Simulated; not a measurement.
# BGeH3O: results and run times by method

BGeH3O has 6 atoms, and is taken here with a charge of +1 and with spin multiplicity 2. A run at the CCSD(T)/def2-TZVPP level (152 basis functions) took 78 s, on 2 threads of an AMD EPYC 7B13 (Zen 3).

Neighbour distances include: Ge–O 1.99 Å, B–Ge 2.01 Å, B–O 1.30 Å, Ge–H 1.54 Å. Single points, computed with an electronic-structure code. Settings: unrestricted. Each one ran with 2 threads of an AMD EPYC 7B13 (Zen 3).

| Method | Basis | Energy (hartree) | Correlation energy (hartree) | Wall time | Notes |
| --- | --- | --- | --- | --- | --- |
| PBE-D4 | def2-TZVPP (152 functions) | −2178.15086 | – | 2.9 s |  |
| r²SCAN-D4 | def2-TZVPP (152 functions) | −2178.52192 | – | 4.1 s |  |
| B3LYP-D4 | def2-TZVPP (152 functions) | −2178.63944 | – | 3.1 s |  |
| PBE0-D4 | def2-TZVPP (152 functions) | −2178.20356 | – | 2.9 s |  |
| ωB97M-V | def2-TZVPP (152 functions) | −2178.42684 | – | 9.5 s |  |
| B2PLYP | def2-TZVPP (152 functions) | −2178.13970 | – | 6.5 s | 11 frozen orbitals |
| MP2 | def2-QZVPP (293 functions) | −2177.27152 | −0.83268 | 20 s | 11 frozen orbitals |
| CCSD(T) | def2-TZVPP (152 functions) | −2176.98398 | −0.59247 | 78 s | 11 frozen orbitals |

No ratio to PBE-D4/def2-TZVPP is drawn for the higher levels, because of different settings or searches for a lower state.

The CCSD(T)/def2-TZVPP run was launched with `dft run in.yaml --threads 2 --pin off --events-out ev --progress --plain --max-ram 4352MiB`.

Each time is the wall time of a single run on a shared host, where other jobs can slow it. The times of the program are those of a development build of December 2026. Unless noted, its times include a search for a lower state from other starts. The results hold for the settings shown, and need not be converged.
